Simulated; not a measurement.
# How long does PBE0 take for WSe?

WSe (SMILES [Se]=[W]) has 2 atoms, and is taken here as neutral and with spin multiplicity 1. A run at the PBE0-D4/def2-SVP level (64 basis functions) finished in 1.2 s, on 2 threads of an Intel Xeon Platinum 8259CL (Cascade Lake). Every run below took under a minute.

Neighbour distances: W–Se 2.18 Å. Single points, computed with an electronic-structure code. Settings: core potential. Each one ran with 2 threads of an Intel Xeon Platinum 8259CL (Cascade Lake).

| Method | Basis | Energy (hartree) | Wall time | Notes |
| --- | --- | --- | --- | --- |
| LDA | def2-TZVPP | −2464.99511 | 3.1 s |  |
| PBE-D4 | def2-TZVPP | −2468.21317 | 7.7 s |  |
| r²SCAN-D4 | def2-TZVPP | −2468.54377 | 8.8 s |  |
| B3LYP-D4 | def2-TZVPP | −2468.59517 | 1.5 s |  |
| PBE0-D4 | def2-SVP (64 functions) | −2467.92561 | 1.2 s |  |
| ωB97M-V | def2-TZVPP | −2468.29833 | 15 s |  |
| B2PLYP | def2-TZVPP | −2468.03965 | 3.0 s | 9 frozen orbitals |

At the same numerical settings on the same kind of machine, r²SCAN-D4/def2-TZVPP took about 1.1 times as long as PBE-D4/def2-TZVPP, ωB97M-V/def2-TZVPP about 2.0 times and B2PLYP/def2-TZVPP about 0.39 times. A ratio under one can come from fewer iterations or a quieter host. No ratio to PBE-D4/def2-TZVPP is drawn for PBE0-D4/def2-SVP, since the runs differ in settings.

The PBE0-D4/def2-SVP run was launched with `dft run input.yaml --threads 2 --pin off --max-ram 5120MiB --backend cpu --events-out ev --progress --plain --runs-dir out`.

Times are wall-clock times, each measured once on a shared host, where other jobs can slow it. The times of the program are those of a development build of December 2026. Unless noted, its times include a search for a lower state from other starts. The results hold for the settings shown, and need not be converged.
